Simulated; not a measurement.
# How long does HSE06 take for Ta11WN20?

The system is a supercell of composition Ta11WN20 with a charge of −1 per cell. A run at the HSE06 level (32 atoms, 1×1×1 shifted k mesh) finished in 39 s, on 8 threads of an Arm Neoverse V1, building on an earlier run. Every run below took under a minute.

Cell: 32 atoms, edges of 5.462, 10.924 and 10.235 Å, angles of 90°, 90° and 138.4°, 12.67 Å³ per atom. Single points with forces, run with an electronic-structure code. Settings: a 1×1×1 shifted k mesh; no spin polarisation. Each one ran with 8 threads of an Arm Neoverse V1.

| Method | Basis | Gap (eV) | Largest force (eV/Å) | Wall time | Notes |
| --- | --- | --- | --- | --- | --- |
| PBEsol | PAW (an earlier set), 420 eV | 0.56 | 0.021 | 2.1 s | started from an earlier run; also populations and analysis of states |
| r²SCAN | PAW (an earlier set), 500 eV | 0.69 | 0.421 | 5.7 s |  |
| HSE06 | PAW (an earlier set), 420 eV | 1.38 | 0.558 | 39 s | started from an earlier run; also populations and analysis of states |

No ratio to PBEsol is drawn for r²SCAN or HSE06, because of different settings or a start from an earlier run. The gap is 0.82 eV wider with HSE06 than with PBEsol. At one k point in this cell, the results of HSE06 may be off.

The HSE06 run was launched with `dft run input.yaml --threads 8 --pin off --max-ram 19783MiB --backend cpu --events-out ev --progress --plain --runs-dir out`.

Each time is the wall time of a single run on a host shared with other jobs, which makes it rough. The times of the program are those of a development build of December 2026. Gaps lie between the cell's highest filled and lowest empty level on the k mesh. The 1×1×1 mesh is coarse, and a denser one would cost more. The results hold for the settings shown, and need not be converged.
